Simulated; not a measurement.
# How long does CCSDT(Q) take for CGeO?

CGeO has 3 atoms, and is taken here as neutral and with spin multiplicity 1. A run at the CCSDT(Q)/cc-pVTZ level (103 basis functions) finished in 14 s, on one NVIDIA H100 GPU and 2 threads of an AMD EPYC 7R13 (Zen 3). Every run below took under a minute.

Neighbour distances: Ge–C 1.92 Å, C–O 1.15 Å. Single points, computed with an electronic-structure code.

| Method | Basis | Energy (hartree) | Correlation energy (hartree) | Wall time | Hardware | Notes |
| --- | --- | --- | --- | --- | --- | --- |
| PBE | cc-pVTZ (103 functions) | −2189.92227 | – | 9.0 s | 1 thread, AMD EPYC 7R13 (Zen 3) | unrestricted |
| revPBE | cc-pVTZ (103 functions) | −2190.16999 | – | 8.5 s | 1 thread, AMD EPYC 7R13 (Zen 3) | unrestricted |
| r²SCAN | cc-pVTZ (103 functions) | −2190.28988 | – | 22 s | 1 thread, AMD EPYC 7R13 (Zen 3) | unrestricted |
| HF | cc-pVTZ (103 functions) | −2188.13339 | – | 9.0 s | 1 thread, AMD EPYC 7R13 (Zen 3) | unrestricted |
| B3LYP | cc-pVTZ (103 functions) | −2190.40198 | – | 8.0 s | 1 thread, AMD EPYC 7R13 (Zen 3) | unrestricted |
| PBE0 | cc-pVTZ (103 functions) | −2189.96359 | – | 12 s | 1 thread, AMD EPYC 7R13 (Zen 3) | unrestricted |
| ωB97M-V | cc-pVTZ (103 functions) | −2190.20994 | – | 24 s | 1 thread, AMD EPYC 7R13 (Zen 3) | unrestricted |
| B2PLYP | cc-pVTZ (103 functions) | −2189.86592 | – | 12 s | 1 thread, AMD EPYC 7R13 (Zen 3) | 16 frozen orbitals; unrestricted |
| MP2 | 6-31G (47 functions) | −2188.04168 | −0.42112 | 1.4 s | 1 thread, Arm Neoverse V1 | 11 frozen orbitals; also forces |
| RPA@PBE | cc-pVTZ (103 functions) | −2188.79670 | −0.70946 | 13 s | 1 thread, AMD EPYC 7R13 (Zen 3) | 16 frozen orbitals; unrestricted |
| CCSD(T) | cc-pVTZ (103 functions) | −2188.59036 | −0.49128 | 6.5 s | 1 thread, AMD EPYC 7R13 (Zen 3) | 16 frozen orbitals |
| CCSD(T) | def2-QZVPP (203 functions) | −2188.63091 | −0.51913 | 34 s | 1 thread, Arm Neoverse V1 | 16 frozen orbitals |
| CCSDT(Q) | cc-pVTZ (103 functions) | −2188.59713 | −0.49805 | 14 s | 1 × NVIDIA H100 + 2 threads, AMD EPYC 7R13 (Zen 3) | 16 frozen orbitals |

No ratio to PBE/cc-pVTZ is drawn for the higher levels, because of different hardware or settings or searches for a lower state. ⟨S²⟩ of the unrestricted determinant reaches 1.03, against 0.00 for a pure spin state. CCSDT(Q)/cc-pVTZ lies 6.77 millihartree below CCSD(T)/cc-pVTZ.

The CCSDT(Q)/cc-pVTZ run was launched with `dft run in.yaml --threads 2 --pin off --events-out ev --progress --plain --max-ram 24576MiB --backend cuda --devices 0, --max-vram 18GiB`.

Times are wall-clock times, each measured once on a host shared with other jobs, which makes it rough. Other jobs may have used the GPU too. The program was a development build of December 2026, and later builds may differ in speed. Unless noted, its times include a search for a lower state from other starts. The results hold for the settings shown, and need not be converged.
